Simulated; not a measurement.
# The cost of calculations on BSiNH4ClF

BSiNH4ClF (SMILES NB(F)[SiH2]Cl) has 9 atoms, and is taken here as neutral and with spin multiplicity 1. A run at the CCSD(T)/def2-TZVPP level (233 basis functions) needed 1.9 min, on 4 threads of an Arm Neoverse V1. Every run below took under five minutes.

Neighbour distances include: Si–Cl 2.08 Å, B–Si 2.03 Å, B–F 1.34 Å, B–N 1.39 Å. Single points, computed with an electronic-structure code. Hardware for each run: 4 threads of an Arm Neoverse V1.

| Method | Basis | Energy (hartree) | Correlation energy (hartree) | HOMO–LUMO gap (eV) | Dipole (D) | Wall time | Notes |
| --- | --- | --- | --- | --- | --- | --- | --- |
| PBE-D4 | def2-TZVPP (233 functions) | −931.26104 | – | 5.60 | 1.90 | 2.2 s | also forces |
| r²SCAN-D4 | def2-TZVPP (233 functions) | −931.65535 | – | 6.14 | 1.87 | 4.6 s | also forces |
| PBE0-D4 | def2-TZVPP (233 functions) | −931.33669 | – | 7.85 | – | 2.8 s |  |
| ωB97M-V | def2-TZVPP (233 functions) | −931.69669 | – | 11.98 | 1.81 | 11 s | also forces |
| ωB97X-V | def2-TZVPP (233 functions) | −931.62839 | – | 12.40 | – | 7.5 s |  |
| B2PLYP | def2-TZVPP (233 functions) | −931.42786 | – | – | – | 4.9 s | 13 frozen orbitals |
| MP2 | def2-QZVPP (431 functions) | −930.56649 | −0.94056 | – | – | 18 s | 13 frozen orbitals |
| CCSD(T) | def2-TZVPP (233 functions) | −930.53950 | −0.94346 | – | – | 1.9 min | 13 frozen orbitals |

With matching settings and hardware, r²SCAN-D4/def2-TZVPP took about 2.1 times as long as PBE-D4/def2-TZVPP, and ωB97M-V/def2-TZVPP about 5.1 times. No ratio to PBE-D4/def2-TZVPP is drawn for the other higher levels, since the runs differ in settings.

The CCSD(T)/def2-TZVPP run was launched with `dft run in.yaml --threads 4 --pin off --events-out ev --progress --plain --max-ram 10444MiB`.

Times are wall-clock times, each measured once on a shared host, where other jobs can slow it. The program was a development build of December 2026, and later builds may differ in speed. Unless noted, its times include a search for a lower state from other starts. The results hold for the settings shown, and need not be converged.
